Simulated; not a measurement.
# Timings for SnI3F: MP2 and CCSD(T)

SnI3F has 5 atoms, and is taken here as neutral and with spin multiplicity 3, which need not be its ground state. A run at the CCSD(T)/def2-SVP level (118 basis functions) took 4.8 min, on 2 threads of an Arm Neoverse V1. Every run below took under five minutes.

Neighbour distances: I–I 3.29 Å, Sn–I 2.77 to 3.04 Å, Sn–F 1.95 Å. Single points, computed with an electronic-structure code. Settings: unrestricted; core potential. Each run used 2 threads of an Arm Neoverse V1.
- MP2 (def2-TZVPP, 231 functions; 17 frozen orbitals): 69 s; energy −1204.95630 hartree, correlation energy −2.03450 hartree
- CCSD(T) (def2-SVP, 118 functions; 17 frozen orbitals): 4.8 min; energy −1203.42688 hartree, correlation energy −0.67432 hartree

No ratio is drawn from the two times, since the runs differ in settings.

The CCSD(T)/def2-SVP run was launched with `dft run input.yaml --threads 2 --pin off --max-ram 5220MiB --events-out events.jsonl --progress --plain --runs-dir runs`.

Times are wall-clock times, each measured once on a host shared with other jobs, which makes it rough. The program was a development build of December 2026, and later builds may differ in speed. Unless noted, its times include a search for a lower state from other starts. The results hold for the settings shown, and need not be converged.
